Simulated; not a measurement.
# Al33P31: results and run times by method

The system is a supercell of composition Al33P31. A run at the HSE06 level (64 atoms, 1×1×1 shifted k mesh) took 2.6 min, on 7 threads of an Arm Neoverse V2. Every run below took under five minutes.

Cell: 64 atoms, edges of 10.940 Å, angles of 90°, 20.46 Å³ per atom. Single point with forces, populations and analysis of states, computed with an electronic-structure code. Settings: plane waves to 420 eV with PAW; a 1×1×1 shifted k mesh; no spin polarisation; symmetry off. HSE06 took 2.6 min on 7 threads of an Arm Neoverse V2. Result: gap 0.94 eV, largest force 0.123 eV/Å.

Starting cell: 64 atoms, edges of 10.940 Å, angles of 90°, 20.46 Å³ per atom. Its atoms' positions may differ from those above. Relaxation of the atoms, computed with an electronic-structure code. Further output: populations. Settings: plane waves to 420 eV with PAW; a 1×1×1 shifted k mesh; no spin polarisation; symmetry off. PBEsol took 80 s on 7 threads of an Arm Neoverse V2. Result: gap 0.38 eV.

The HSE06 run was launched with `dft run in.yaml --threads 7 --pin off --max-ram 13300MiB --runs-dir r --events-out ev --progress --plain`.

Each time is the wall time of a single run on a shared host, where other jobs can slow it. The program was a development build of December 2026, and later builds may differ in speed. Gaps lie between the cell's highest filled and lowest empty level on the k mesh. Results belong to these settings; their convergence is not shown here.
